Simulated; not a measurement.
CH6AlBOSi: results and run times by method

CH6AlBOSi has 11 atoms, and is taken here with a charge of −1 and with spin multiplicity 2. A run at the r²SCAN50-D3(BJ)-ATM/ANO-RCC-VTZP level (242 basis functions) finished in 30 s, on 4 threads of an Intel Xeon Platinum 8488C (Sapphire Rapids). Every run below took under a minute.

Neighbour distances include: Al–Si 2.69 Å, Al–O 1.95 Å, B–Si 1.86 Å, Al–C 1.95 Å. Single points with forces, run with an electronic-structure code. Each run used 4 threads of an Intel Xeon Platinum 8488C (Sapphire Rapids).

Method               Basis                         Energy (hartree)  Wall time  Notes
BHLYP                def2-SVPD (159 functions)     −673.30357        18 s       unrestricted
r²SCAN50-D3(BJ)-ATM  ANO-RCC-VTZP (242 functions)  −674.67733        30 s       restricted open-shell

No ratio is drawn from the two times, since the runs differ in settings.

The r²SCAN50-D3(BJ)-ATM/ANO-RCC-VTZP run was launched with:
    dft run in.yaml --threads 4 --pin off --events-out ev --progress --plain --max-ram 10444MiB

Times are wall-clock times, each measured once on a shared host, where other jobs can slow it. The times of the program are those of a development build of December 2026. Unless noted, its times include a search for a lower state from other starts. The results hold for the settings shown, and need not be converged.
